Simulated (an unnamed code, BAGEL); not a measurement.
# How long does PBE0 take for AlSiH3ClF?

AlSiH3ClF has 7 atoms, and is taken here with a charge of +1 and with spin multiplicity 2. A run at the PBE0/def2-TZVPD level (199 basis functions) needed 16 s in the unnamed code, on 2 threads of an Arm Neoverse V2. Every run below took under a minute.

Neighbour distances: Al–Cl 2.10 Å, Al–Si 2.43 Å, Al–F 1.67 Å, Si–H 1.49 Å. Single point, computed with the unnamed code. Settings: def2-TZVPD (199 functions); unrestricted. PBE0 took 16 s on 2 threads of an Arm Neoverse V2. Result: energy −1093.11691 hartree.

Another geometry was used too. Neighbour distances: Al–Cl 2.09 Å, Al–Si 2.43 Å, Al–F 1.64 Å, Si–H 1.49 Å. Single point, run with BAGEL 1.2.2. Settings: cc-pVDZ (83 functions); unrestricted; density fitting with qzvpp-jkfit. HF took 4.5 s on 1 thread of an Arm Neoverse V2. Result: energy −1091.31347 hartree.

The PBE0/def2-TZVPD run was launched with `dft run input.yaml --threads 2 --pin off --max-ram 4350MiB --events-out events.jsonl --progress --plain --runs-dir runs`.

Each time is the wall time of a single run on a shared host, where other jobs can slow it. The unnamed code was a development build of December 2026, and later builds may differ in speed. Unless noted, its times include a search for a lower state from other starts. Results belong to these settings; their convergence is not shown here.
